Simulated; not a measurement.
B4AsN3: results and run times by method

The system is a crystal of composition B4AsN3. A run at the HSE06 level (8 atoms, 6×4×4 k mesh) finished in 76 s, on 4 threads of an Arm Neoverse V1. Every run below took under five minutes.

Cell: 8 atoms, space group Amm2, edges of 2.774, 4.878 and 4.878 Å, angles of 70.8°, 90° and 90°, 7.79 Å³ per atom. Single points with forces, stress and bands on a path, computed with an electronic-structure code. Settings: no spin polarisation. Each run used 4 threads of an Arm Neoverse V1.

Method  Basis        k mesh  Gap (eV)  Pressure (GPa)  Largest force (eV/Å)  Wall time  Notes
PBE     PAW, 420 eV  10×6×6  none      3.2             0.409                 6.6 s
r²SCAN  PAW, 500 eV  10×6×6  0.16      0.0             0.006                 10 s
HSE06   PAW, 420 eV  6×4×4   0.29      −3.2            0.202                 76 s       also fields on a grid

No ratio to PBE is drawn for r²SCAN or HSE06, since the runs differ in settings.

Starting cell: 8 atoms, space group Amm2, edges of 2.778, 4.901 and 4.901 Å, angles of 70.8°, 90° and 90°, 7.88 Å³ per atom. Relaxation of cell and atoms, computed with an electronic-structure code. Further output: fields on a grid. Settings: plane waves to 500 eV with PAW; an 8×6×6 k mesh; no spin polarisation. r²SCAN took 48 s on 4 threads of an Arm Neoverse V1. Result: relaxed volume 7.79 Å³/atom, gap 0.16 eV.

The HSE06 run was launched with:
    dft run input.yaml --threads 4 --pin off --max-ram 6451MiB --backend cpu --events-out ev --progress --plain --runs-dir out

Times are wall-clock times, each measured once on a shared host, where other jobs can slow it. The program was a development build of December 2026, and later builds may differ in speed. Gaps are read on the k mesh, which can miss the band edges. The results hold for the settings shown, and need not be converged.
